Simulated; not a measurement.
# NaAlS2 at 3 levels of theory: results, times and hardware

The system is a crystal of composition NaAlS2. A run at the HSE06 level (4 atoms, 6×6×4 k mesh) took 59 s, on 2 threads of an Arm Neoverse N1. Every run below took under a minute.

Cell: 4 atoms, space group P4/mmm, edges of 3.712, 3.712 and 4.985 Å, angles of 90°, 17.17 Å³ per atom. Single points with forces and stress, run with an electronic-structure code. Settings: no spin polarisation. Each one ran with 2 threads of an Arm Neoverse N1.
- PBE (plane waves to 420 eV with PAW; 8×8×6 mesh; also bands on a path and fields on a grid): 7.1 s; no gap, pressure 2.1 GPa
- r²SCAN (plane waves to 500 eV with PAW; 8×8×6 mesh; also bands on a path): 13 s; no gap, pressure 0.0 GPa
- HSE06 (plane waves to 420 eV with PAW; 6×6×4 mesh; also fields on a grid): 59 s; no gap, pressure −0.5 GPa

No ratio to PBE is drawn for r²SCAN or HSE06, since the runs differ in settings.

Starting cell: 4 atoms, space group P4/mmm, edges of 3.739, 3.739 and 5.045 Å, angles of 90°, 17.63 Å³ per atom. Relaxation of cell and atoms, run with an electronic-structure code. Settings: plane waves to 500 eV with PAW; a 6×6×6 k mesh; no spin polarisation. r²SCAN took 30 s on 2 threads of an Arm Neoverse N1. Result: relaxed volume 17.17 Å³/atom, no gap.

The HSE06 run was launched with `dft run input.yaml --threads 2 --pin off --max-ram 2211MiB --backend cpu --events-out ev --progress --plain --runs-dir out`.

Times are wall-clock times, each measured once on a host shared with other jobs, which makes it rough. The times of the program are those of a development build of December 2026. Results belong to these settings; their convergence is not shown here.
